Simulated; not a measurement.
LiNO2: results and run times by method

LiNO2 has 4 atoms, and is taken here as neutral and with spin multiplicity 1. A run at the r²SCAN-D4/def2-SVP level (51 basis functions) took 3.3 s, on 1 thread of an AMD EPYC (Zen 3). Every run below took under ten seconds.

Neighbour distances: O–O 1.39 Å, N–O 1.42 Å, Li–O 1.90 Å, Li–N 1.79 Å. Single points, computed with an electronic-structure code. Each one ran with 1 thread of an AMD EPYC (Zen 3).

Method     Basis                    Energy (hartree)  Wall time  Notes
r²SCAN-D4  def2-SVP (51 functions)  −212.24216        3.3 s      no search from other starts
HF         STO-3G (20 functions)    −208.66736        0.63 s

No ratio is drawn from the two times, since the runs differ in settings. A busy host probably lengthened the run of r²SCAN-D4/def2-SVP.

The r²SCAN-D4/def2-SVP run was launched with:
    dft run input.yaml --threads 1 --pin off --max-ram 2610MiB --events-out events.jsonl --progress --plain --runs-dir runs

Times are wall-clock times, each measured once on a host shared with other jobs, which makes it rough. The program was a development build of December 2026, and later builds may differ in speed. Unless noted, its times include a search for a lower state from other starts. The results hold for the settings shown, and need not be converged.
